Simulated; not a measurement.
# YGa15N15 at 4 levels of theory: results, times and hardware

The system is a supercell of composition YGa15N15. A run at the HSE06 level (31 atoms, 1×1×1 shifted k mesh) finished in 80 s, on 8 threads of an Intel Xeon Platinum 8259CL (Cascade Lake). Every run below took under five minutes.

Cell: 31 atoms, edges of 6.437, 6.437 and 10.487 Å, angles of 90°, 90° and 120°, 12.14 Å³ per atom. Single points with forces, run with an electronic-structure code. Settings: spin-polarised; total moment held. Hardware for each run: 8 threads of an Intel Xeon Platinum 8259CL (Cascade Lake).
- LDA (plane waves to 420 eV with PAW (an earlier set); 1×1×1 shifted mesh): 6.0 s; gap 0.32 eV, largest force 0.285 eV/Å, net moment 1.00 μB
- PBE (plane waves to 420 eV with PAW (an earlier set); 2×2×2 shifted mesh): 15 s; gap 0.24 eV, largest force 0.515 eV/Å, net moment 1.00 μB
- r²SCAN (plane waves to 500 eV with PAW (an earlier set); 1×1×1 shifted mesh): 14 s; gap 0.88 eV, largest force 0.223 eV/Å, net moment 1.00 μB
- HSE06 (plane waves to 420 eV with PAW (an earlier set); 1×1×1 shifted mesh): 80 s; gap 1.40 eV, largest force 0.349 eV/Å, net moment 1.00 μB

No ratio to PBE is drawn for r²SCAN or HSE06, since the runs differ in settings. From LDA to HSE06 the gap goes from 0.32 to 1.40 eV. At one k point in this cell, the results of HSE06 may be off.

The HSE06 run was launched with `dft run input.yaml --threads 8 --pin off --max-ram 18841MiB --backend cpu --events-out ev --progress --plain --runs-dir out`.

Each time is the wall time of a single run on a shared host, where other jobs can slow it. The times of the program are those of a development build of December 2026. With spin, its times can include a search for a lower state. Gaps lie between the cell's highest filled and lowest empty level on the k mesh. The 1×1×1 mesh is coarse, and a denser one would cost more. Results belong to these settings; their convergence is not shown here.
